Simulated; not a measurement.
# How long does PBE0 take for CH4AlNO2?

CH4AlNO2 (SMILES N[CH]1[O][Al]1[OH]) has 9 atoms, and is taken here as neutral and with spin multiplicity 1. A geometry optimisation at the PBE0-D4/6-31G* level (87 basis functions) took 4.2 min, on 1 thread of an Intel Xeon at 2.5 GHz (Skylake/Cascade Lake).

Neighbour distances at the start include: Al–O 1.82 to 1.85 Å, Al–C 1.97 Å, C–O 1.38 Å, C–N 1.44 Å. Geometry optimisations, computed with an electronic-structure code.

| Method | Basis | Energy (hartree) | Dipole (D) | Wall time | Hardware |
| --- | --- | --- | --- | --- | --- |
| PBE | def2-SVP (94 functions) | −487.52710 | 6.56 | 45 s | 2 threads, Arm Neoverse V1 |
| PBE0-D4 | 6-31G* (87 functions) | −487.78951 | 6.62 | 4.2 min | 1 thread, Intel Xeon at 2.5 GHz (Skylake/Cascade Lake) |

No ratio is drawn from the two times, since the runs differ in hardware and settings.

The PBE0-D4/6-31G* run was launched with `dft run input.yaml --threads 1 --pin off --max-ram 2048MiB --backend cpu --events-out ev --progress --plain --runs-dir out`.

Each time is the wall time of a single run on a host shared with other jobs, which makes it rough. The times of the program are those of a development build of December 2026. Unless noted, its times include a search for a lower state from other starts. The results hold for the settings shown, and need not be converged.
